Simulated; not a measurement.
# C6H4BrN: results and run times by method

C6H4BrN (SMILES N#CC1=C(Br)C=CC1) has 12 atoms, and is taken here as neutral and with spin multiplicity 1. A run at the CCSD(T)/def2-SVP level (150 basis functions) needed 54 s, on 4 threads of an Arm Neoverse V1.

Neighbour distances: C–Br 1.87 Å, C–N 1.17 Å, C–C 1.36 to 1.51 Å, C–H 1.09 to 1.11 Å. Single points, computed with an electronic-structure code. Each one ran with 4 threads of an Arm Neoverse V1.

| Method | Basis | Energy (hartree) | Correlation energy (hartree) | Wall time | Notes |
| --- | --- | --- | --- | --- | --- |
| MP2 | def2-TZVPP (321 functions) | −2857.85960 | −1.40415 | 14 s | 16 frozen orbitals |
| CCSD(T) | def2-SVP (150 functions) | −2857.06774 | −1.24516 | 54 s | 16 frozen orbitals |

No ratio is drawn from the two times, since the runs differ in settings.

Another geometry was used too. Neighbour distances: C–Br 1.88 Å, C–N 1.15 Å, C–C 1.34 to 1.50 Å, C–H 1.07 to 1.09 Å. Single point, computed with an electronic-structure code. Settings: def2-SVP (150 functions); no search from other starts. r²SCAN-D4 took 2.3 s on 4 threads of an Arm Neoverse V1. Result: energy −2859.20816 hartree.

The CCSD(T)/def2-SVP run was launched with `dft run input.yaml --threads 4 --pin off --max-ram 7830MiB --events-out events.jsonl --progress --plain --runs-dir runs`.

Each time is the wall time of a single run on a shared host, where other jobs can slow it. The times of the program are those of a development build of December 2026. Unless noted, its times include a search for a lower state from other starts. The results hold for the settings shown, and need not be converged.
